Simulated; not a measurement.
# Ge6Te6 at 7 levels of theory: results, times and hardware

Ge6Te6 has 12 atoms, and is taken here as neutral and with spin multiplicity 1. A run at the RPA@PBE/def2-SVP level (348 basis functions) finished in 11 s, on one NVIDIA H100 GPU and 2 threads of an AMD EPYC 7R13 (Zen 3), building on an earlier run. Every run below took under five minutes.

Neighbour distances: Ge–Te 2.58 to 2.96 Å, Ge–Ge 2.62 Å. Single points, run with an electronic-structure code. Settings: no search from other starts.

| Method | Basis | Energy (hartree) | Correlation energy (hartree) | HOMO–LUMO gap (eV) | Wall time | Hardware | Notes |
| --- | --- | --- | --- | --- | --- | --- | --- |
| PBE-D4 | def2-SVP (348 functions) | −14067.18600 | – | 1.41 | 2.7 s | 1 × NVIDIA H100 + 2 threads, AMD EPYC 7R13 (Zen 3) | core potential; started from an earlier run |
| r²SCAN-D4 | def2-TZVP (588 functions) | −14071.22063 | – | 1.61 | 4.9 s | 1 × NVIDIA H100 + 2 threads, AMD EPYC 7R13 (Zen 3) | density fitting; core potential; started from an earlier run |
| HF | STO-3G (270 functions) | −51593.72443 | – | 6.75 | 64 s | 2 threads, AMD EPYC 7R13 (Zen 3) |  |
| PBE0-D4 | def2-SVP (348 functions) | −14067.55868 | – | 2.66 | 6.5 s | 1 × NVIDIA H100 + 2 threads, AMD EPYC 7R13 (Zen 3) | core potential; started from an earlier run |
| PBE-QIDH | def2-TZVP (588 functions) | −14066.16362 | – | – | 8.5 s | 1 × NVIDIA H100 + 2 threads, AMD EPYC 7R13 (Zen 3) | 78 frozen orbitals; density fitting; core potential; started from an earlier run |
| MP2 | def2-SVP (348 functions) | −14054.94926 | −2.07139 | – | 7.0 s | 1 × NVIDIA H100 + 2 threads, AMD EPYC 7R13 (Zen 3) | 78 frozen orbitals; core potential; started from an earlier run |
| RPA@PBE | def2-SVP (348 functions) | −14055.64758 | −2.97054 | – | 11 s | 1 × NVIDIA H100 + 2 threads, AMD EPYC 7R13 (Zen 3) | 78 frozen orbitals; core potential; started from an earlier run |

No ratio to PBE-D4/def2-SVP is drawn for the higher levels, because of different settings or a start from an earlier run.

The RPA@PBE/def2-SVP run was launched with `dft run in.yaml --threads 2 --pin off --events-out ev --progress --plain --max-ram 22528MiB --backend cuda --devices 0, --max-vram 18GiB`.

Times are wall-clock times, each measured once on a shared host, where other jobs can slow it. Other jobs may have used the GPU too. The program was a development build of December 2026, and later builds may differ in speed. The results hold for the settings shown, and need not be converged.
